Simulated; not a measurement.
The cost of calculations on Si32C31O

The system is a supercell of composition Si32C31O with a charge of +1 per cell. A run at the HSE06 level (64 atoms, 1×1×1 shifted k mesh) took 4.4 min, on 7 threads of an Arm Neoverse V2. Every run below took under five minutes.

Cell: 64 atoms, edges of 8.714 Å, angles of 90°, 10.34 Å³ per atom. Single point with forces, populations and analysis of states, run with an electronic-structure code. Settings: plane waves to 420 eV with PAW; a 1×1×1 shifted k mesh; spin-polarised; symmetry off. HSE06 took 4.4 min on 7 threads of an Arm Neoverse V2. Result: gap 0.54 eV, largest force 0.051 eV/Å, net moment 1.00 μB.

At one k point in this cell, the results of HSE06 may be off.

Starting cell: 64 atoms, edges of 8.714 Å, angles of 90°, 10.34 Å³ per atom. Its atoms' positions may differ from those above. Relaxation of the atoms, computed with an electronic-structure code. Further output: populations. Settings: plane waves to 420 eV with PAW; a 1×1×1 shifted k mesh; spin-polarised; symmetry off. PBEsol took 33 s on 7 threads of an Arm Neoverse V2. Result: gap 0.16 eV, net moment 1.00 μB.

Times are wall-clock times, each measured once on a shared host, where other jobs can slow it. The program was a development build of December 2026, and later builds may differ in speed. With spin, its times can include a search for a lower state. Gaps lie between the cell's highest filled and lowest empty level on the k mesh. The 1×1×1 mesh is coarse, and a denser one would cost more. The results hold for the settings shown, and need not be converged.
